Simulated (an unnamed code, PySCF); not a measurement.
# Timings for C2H3FGaN: LDA, CCSD(T) and more

C2H3FGaN (SMILES F[CH]1N=[CH][GaH]1) has 8 atoms, and is taken here as neutral and with spin multiplicity 1. A run at the CCSD(T)/def2-TZVPP level (214 basis functions) took 31 s in the unnamed code, on 4 threads of an AMD EPYC 9R45 (Zen 5).

Neighbour distances include: Ga–C 1.99 to 2.05 Å, C–F 1.37 Å, C–N 1.28 to 1.46 Å, Ga–H 1.57 Å. Single points, run with the unnamed code. Hardware for each run: 4 threads of an AMD EPYC 9R45 (Zen 5).

| Method | Basis | Energy (hartree) | Correlation energy (hartree) | HOMO–LUMO gap (eV) | Dipole (D) | Wall time | Notes |
| --- | --- | --- | --- | --- | --- | --- | --- |
| LDA | def2-TZVPP (214 functions) | −2152.66753 | – | 2.56 | – | 0.45 s |  |
| revPBE-D4 | def2-TZVPP (214 functions) | −2157.29192 | – | 2.71 | – | 0.60 s |  |
| B97M-V | def2-TZVPP (214 functions) | −2157.06647 | – | 3.06 | – | 2.2 s |  |
| r²SCAN-D4 | def2-TZVPP (214 functions) | −2157.35234 | – | 3.05 | 2.85 | 1.4 s | also forces |
| HSE06-D4 | def2-TZVPP (214 functions) | −2156.96708 | – | 3.93 | – | 1.1 s |  |
| PBE0-D4 | def2-TZVPP (214 functions) | −2156.97864 | – | 4.70 | – | 0.90 s |  |
| ωB97X-V | def2-TZVPP (214 functions) | −2157.22588 | – | 8.92 | – | 2.0 s |  |
| B2PLYP | def2-TZVPP (214 functions) | −2156.95047 | – | – | – | 1.7 s | 13 frozen orbitals |
| MP2 | def2-QZVPP (407 functions) | −2155.96524 | −1.29283 | – | – | 6.0 s | 13 frozen orbitals |
| RPA@PBE | def2-TZVPP (214 functions) | −2156.07535 | −1.53206 | – | – | 1.5 s | 13 frozen orbitals |
| CCSD(T) | def2-TZVPP (214 functions) | −2155.66511 | −1.04293 | – | – | 31 s | 13 frozen orbitals |

With matching settings and hardware, B2PLYP/def2-TZVPP took about 0.77 times as long as B97M-V/def2-TZVPP, RPA@PBE/def2-TZVPP about 0.68 times and CCSD(T)/def2-TZVPP about 14 times. A ratio under one can come from fewer iterations or a quieter host. No ratio to B97M-V/def2-TZVPP is drawn for PBE0-D4/def2-TZVPP or MP2/def2-QZVPP, because of different settings or a very short run.

Neighbour distances include: Ga–C 1.99 to 2.05 Å, C–F 1.37 Å, C–N 1.28 to 1.46 Å, Ga–H 1.57 Å. Single points with forces, computed with PySCF 2.14.0. Hardware for each run: 1 thread of an Intel Xeon at 2.5 GHz (Skylake/Cascade Lake).

| Method | Basis | Energy (hartree) | HOMO–LUMO gap (eV) | Dipole (D) |
| --- | --- | --- | --- | --- |
| BP86 | def2-SVP (103 functions) | −2157.22255 | 2.65 | 2.41 |
| r²SCAN | cc-pVDZ (98 functions) | −2157.23033 | 3.03 | 2.52 |
| HF | def2-SVP (103 functions) | −2154.09404 | 10.55 | 4.10 |
| PBE0 | def2-SVP (103 functions) | −2156.45442 | 4.67 | 2.98 |

No ratio to BP86/def2-SVP is drawn for r²SCAN/cc-pVDZ or PBE0/def2-SVP, because of different settings or possibly different loads on the hosts.

The CCSD(T)/def2-TZVPP run was launched with `dft run in.yaml --threads 4 --pin off --events-out ev --progress --plain --max-ram 10444MiB`.

Times are wall-clock times, each measured once on a shared host, where other jobs can slow it. The times of the unnamed code are those of a development build of December 2026. Unless noted, its times include a search for a lower state from other starts. The results hold for the settings shown, and need not be converged.
